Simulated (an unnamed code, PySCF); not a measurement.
C2H5Cl2Ga: results and run times by method

C2H5Cl2Ga has 10 atoms, and is taken here as neutral and with spin multiplicity 1. A run at the CCSD(T)/def2-TZVPP level (264 basis functions) finished in 5.7 min in the unnamed code, on 4 threads of an Arm Neoverse V1.

Neighbour distances include: Ga–Cl 2.80 Å, Ga–C 2.01 Å, C–Cl 1.77 to 1.82 Å, C–C 1.50 Å. Single points, computed with the unnamed code. Each run used 4 threads of an Arm Neoverse V1.

Method        Basis                       Energy (hartree)  Correlation energy (hartree)  HOMO–LUMO gap (eV)  Dipole (D)  Wall time  Notes
BLYP-D4       def2-TZVPP (264 functions)  −2924.55026       –                             4.77                –           3.3 s
revPBE-D4     def2-TZVPP (264 functions)  −2924.20999       –                             4.87                –           3.3 s
B97M-V        def2-TZVPP (264 functions)  −2923.91227       –                             5.30                –           17 s
r²SCAN-D4     def2-TZVPP (264 functions)  −2924.39749       –                             5.35                2.01        8.5 s      also forces
CAM-B3LYP-D4  def2-TZVPP (264 functions)  −2924.62008       –                             9.16                –           7.0 s
HSE06-D4      def2-TZVPP (264 functions)  −2923.84898       –                             6.12                –           7.0 s
PBE0-D4       def2-TZVPP (264 functions)  −2923.87049       –                             6.89                –           6.5 s
B2PLYP        def2-TZVPP (264 functions)  −2923.81119       –                             –                   –           9.5 s      21 frozen orbitals
MP2           def2-QZVPP (493 functions)  −2922.26278       −1.27180                      –                   –           48 s       21 frozen orbitals
RPA@PBE       def2-TZVPP (264 functions)  −2922.41467       −1.56995                      –                   –           7.5 s      21 frozen orbitals
CCSD(T)       def2-TZVPP (264 functions)  −2921.97645       −1.05475                      –                   –           5.7 min    21 frozen orbitals

On like hardware and at like settings, B2PLYP/def2-TZVPP took about 2.9 times as long as BLYP-D4/def2-TZVPP, RPA@PBE/def2-TZVPP about 2.3 times and CCSD(T)/def2-TZVPP about 110 times. No ratio to BLYP-D4/def2-TZVPP is drawn for r²SCAN-D4/def2-TZVPP or MP2/def2-QZVPP, since the runs differ in settings.

Another geometry was used too. Neighbour distances include: Ga–Cl 2.46 Å, Ga–C 2.06 Å, C–Cl 1.76 to 1.79 Å, C–C 1.51 Å. Single points with forces, computed with PySCF 2.14.0. Each one ran with 1 thread of an Intel Xeon at 2.7 GHz.

Method  Basis                    Energy (hartree)  Correlation energy (hartree)  HOMO–LUMO gap (eV)  Dipole (D)  Notes
PBE     6-31G** (121 functions)  −2923.33461       –                             4.60                2.68
HF      6-31G** (121 functions)  −2920.51808       –                             13.00               2.73
B3LYP   6-31G* (113 functions)   −2924.19487       –                             6.47                2.70        Cartesian functions
MP2     6-31G** (121 functions)  −2921.31768       −0.79960                      –                   –           21 frozen orbitals

The CCSD(T)/def2-TZVPP run was launched with:
    dft run in.yaml --threads 4 --pin off --events-out ev --progress --plain --max-ram 10444MiB

Each time is the wall time of a single run on a host shared with other jobs, which makes it rough. The unnamed code was a development build of December 2026, and later builds may differ in speed. Unless noted, its times include a search for a lower state from other starts. Results belong to these settings; their convergence is not shown here.
